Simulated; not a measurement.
# Timings for C2H2KLi: HF and r²SCAN

C2H2KLi (SMILES [K][Li]1[CH][CH]1) has 6 atoms, and is taken here as neutral and with spin multiplicity 3, which need not be its ground state. A run at the r²SCAN-D4/def2-SVP level (71 basis functions) needed 5.1 s, on 1 thread of an Arm Neoverse V1.

Neighbour distances: K–Li 3.07 Å, C–C 1.29 Å, Li–C 2.07 Å, C–H 1.09 Å. Single points, computed with an electronic-structure code. Settings: unrestricted. Each run used 1 thread of an Arm Neoverse V1.

| Method | Basis | Energy (hartree) | Wall time | Notes |
| --- | --- | --- | --- | --- |
| r²SCAN-D4 | def2-SVP (71 functions) | −684.51359 | 5.1 s | no search from other starts |
| HF | STO-3G (30 functions) | −676.27814 | 0.66 s |  |

No cost ratio is given, since the runs differ in settings.

The r²SCAN-D4/def2-SVP run was launched with `dft run input.yaml --threads 1 --pin off --max-ram 2610MiB --events-out events.jsonl --progress --plain --runs-dir runs`.

Times are wall-clock times, each measured once on a shared host, where other jobs can slow it. The times of the program are those of a development build of December 2026. Unless noted, its times include a search for a lower state from other starts. Results belong to these settings; their convergence is not shown here.
